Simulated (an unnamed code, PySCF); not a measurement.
C4H7Cl3: results and run times by method

C4H7Cl3 (SMILES CCC(Cl)C(Cl)Cl) has 14 atoms, and is taken here as neutral and with spin multiplicity 1. A run at the CCSD(T)/def2-SVP level (145 basis functions) took 27 s in the unnamed code, on 4 threads of an Arm Neoverse V1.

Neighbour distances: C–Cl 1.77 to 1.79 Å, C–C 1.52 Å, C–H 1.09 Å. NMR calculations, computed with PySCF 2.14.0 (with in-house routines). Settings: pcSseg-1 (175 functions); density fitting. Each run used 1 thread of an Arm Neoverse V1.

Method  Mean C shielding (ppm)  Mean H shielding (ppm)  HOMO–LUMO gap (eV)  Notes
PBE     128.7                   29.05                   6.03
PBE0    135.8                   29.21                   8.58                also field gradients and fields on a grid

Another geometry was used too. Neighbour distances: C–Cl 1.79 to 1.82 Å, C–C 1.53 Å, C–H 1.10 Å. Single points, run with the unnamed code. Each run used 4 threads of an Arm Neoverse V1.

Method   Basis                       Energy (hartree)  Correlation energy (hartree)  Wall time  Notes
MP2      def2-TZVPP (348 functions)  −1535.40070       −1.26680                      11 s       19 frozen orbitals
CCSD(T)  def2-SVP (145 functions)    −1534.57281       −1.08484                      27 s       19 frozen orbitals

No ratio is drawn from the two times, since the runs differ in settings.

Another geometry was used too. Neighbour distances: C–Cl 1.78 to 1.79 Å, C–C 1.52 to 1.53 Å, C–H 1.09 Å. Single point, run with the unnamed code. Settings: def2-SVP (145 functions); no search from other starts. r²SCAN-D4 took 2.1 s on 4 threads of an Arm Neoverse V1. Result: energy −1536.51386 hartree.

The CCSD(T)/def2-SVP run was launched with:
    dft run input.yaml --threads 4 --pin off --max-ram 7830MiB --events-out events.jsonl --progress --plain --runs-dir runs

Times are wall-clock times, each measured once on a host shared with other jobs, which makes it rough. The times of the unnamed code are those of a development build of December 2026. Unless noted, its times include a search for a lower state from other starts. The results hold for the settings shown, and need not be converged.
